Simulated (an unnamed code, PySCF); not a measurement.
# The cost of calculations on C4H10Ge

C4H10Ge (SMILES C=[CH][GeH2][CH2]C) has 15 atoms, and is taken here as neutral and with spin multiplicity 1.

Neighbour distances: Ge–C 1.95 to 1.99 Å, C–C 1.32 to 1.52 Å, Ge–H 1.51 Å, C–H 1.08 to 1.09 Å. Single points, run with the unnamed code. Each one ran with 4 threads of an Arm Neoverse V1.
- r²SCAN-D4 (def2-SVP, 138 functions; no search from other starts): 2.0 s; energy −2234.92862 hartree
- HF (STO-3G, 48 functions): 0.20 s; energy −2207.18896 hartree

No ratio is drawn from the two times, since the runs differ in settings.

Another geometry was used too. Neighbour distances: Ge–C 2.01 to 2.09 Å, C–C 1.35 to 1.60 Å, Ge–H 1.57 to 1.61 Å, C–H 1.07 to 1.20 Å. TDDFT calculation with polarisability, run with PySCF 2.14.0 (with in-house routines). Settings: def2-SVPD (198 functions); density fitting; B3LYP (5 singlets and 2 triplets). Result: lowest singlet excitation 5.98 eV, HOMO–LUMO gap 6.70 eV.

The r²SCAN-D4/def2-SVP run was launched with `dft run input.yaml --threads 4 --pin off --max-ram 7830MiB --events-out events.jsonl --progress --plain --runs-dir runs`.

Each time is the wall time of a single run on a host shared with other jobs, which makes it rough. The times of the unnamed code are those of a development build of December 2026. Unless noted, its times include a search for a lower state from other starts. The results hold for the settings shown, and need not be converged.
